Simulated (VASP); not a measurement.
# Timings for AlSn4P: PBEsol and r²SCAN

The system is a crystal of composition AlSn4P. A run at the r²SCAN level (6 atoms, 5×8×5 k mesh) took 7.8 min in VASP, with 1 MPI rank on an Intel Xeon.

Cell: 6 atoms, space group P2/m, edges of 5.034, 3.287 and 5.294 Å, angles of 90°, 87.4° and 90°, 14.58 Å³ per atom. Single points with forces and stress, computed with VASP 6.6.1. Settings: no spin polarisation. Each one ran with 1 MPI rank on an Intel Xeon.

| Method | Basis | k mesh | Gap (eV) | Pressure (GPa) | Largest force (eV/Å) | Wall time |
| --- | --- | --- | --- | --- | --- | --- |
| PBEsol | PAW (Al, P, Sn_d), 500 eV | 4×6×4 | none | 133.0 | 10.940 | 1.8 min |
| r²SCAN | PAW (Al, P, Sn_d), 550 eV | 5×8×5 | none | 140.3 | 11.371 | 7.8 min |

No cost ratio is given, since the runs differ in settings. The forces show that the atoms are well away from equilibrium. The time of r²SCAN includes a first step with PBE, which took 2.3 min.

Each step of the r²SCAN run was launched with `mpirun -np 1 vasp_std > vasp.out`.

Times are wall-clock times, each measured once on a host shared with other jobs, which makes it rough. Results belong to these settings; their convergence is not shown here.
